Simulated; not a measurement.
# The cost of calculations on CH6AlSi2

CH6AlSi2 has 10 atoms, and is taken here with a charge of +1 and with spin multiplicity 1. A run at the r²SCAN-D4/def2-SVP level (98 basis functions) needed 3.0 s, on 1 thread of an Intel Xeon at 2.7 GHz.

Neighbour distances include: Al–Si 2.47 to 2.73 Å, Si–C 1.80 to 1.92 Å, Al–C 2.34 Å, Si–H 1.48 Å. No bond of normal length joins CH4AlSi2, H and H, which come within 0.85 Å. Single points, computed with an electronic-structure code. Each run used 1 thread of an Intel Xeon at 2.7 GHz.
- r²SCAN-D4 (def2-SVP, 98 functions; no search from other starts): 3.0 s; energy −862.28945 hartree, HOMO–LUMO gap 2.23 eV
- HF (STO-3G, 38 functions): 0.35 s; energy −850.74365 hartree

No ratio is drawn from the two times, since the runs differ in settings.

The r²SCAN-D4/def2-SVP run was launched with `dft run input.yaml --threads 1 --pin off --max-ram 2610MiB --events-out events.jsonl --progress --plain --runs-dir runs`.

Each time is the wall time of a single run on a host shared with other jobs, which makes it rough. The program was a development build of December 2026, and later builds may differ in speed. Unless noted, its times include a search for a lower state from other starts. The results hold for the settings shown, and need not be converged.
